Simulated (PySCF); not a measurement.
# Timings for C5H4N2O: CAM-B3LYP and PBE0

C5H4N2O (SMILES CC1OC1(C#N)C#N) has 12 atoms, and is taken here as neutral and with spin multiplicity 1. An NMR calculation at the PBE0/pcSseg-1 level (156 basis functions) needed 41 s in PySCF, on 1 thread of an Intel Xeon at 2.7 GHz.

Neighbour distances: C–O 1.39 to 1.41 Å, C–N 1.14 Å, C–C 1.44 to 1.50 Å, C–H 1.09 Å. NMR calculation with field gradients, run with PySCF 2.14.0 (with in-house routines). Settings: pcSseg-1 (156 functions); density fitting. PBE0 took 41 s on 1 thread of an Intel Xeon at 2.7 GHz. Result: mean C shielding 116.1 ppm, mean H shielding 29.59 ppm, HOMO–LUMO gap 8.09 eV.

Another geometry was used too. Neighbour distances: C–O 1.43 to 1.45 Å, C–N 1.15 to 1.20 Å, C–C 1.41 to 1.55 Å, C–H 1.04 to 1.12 Å. TDDFT calculation with polarisability, run with PySCF 2.14.0 (with in-house routines). Settings: def2-SVPD (195 functions); density fitting. CAM-B3LYP (5 singlets and 2 triplets) took 33 s on 1 thread of an Intel Xeon Platinum 8375C (Ice Lake). Result: lowest singlet excitation 5.89 eV, HOMO–LUMO gap 9.69 eV.

Times are wall-clock times, each measured once on a shared host, where other jobs can slow it. The results hold for the settings shown, and need not be converged.
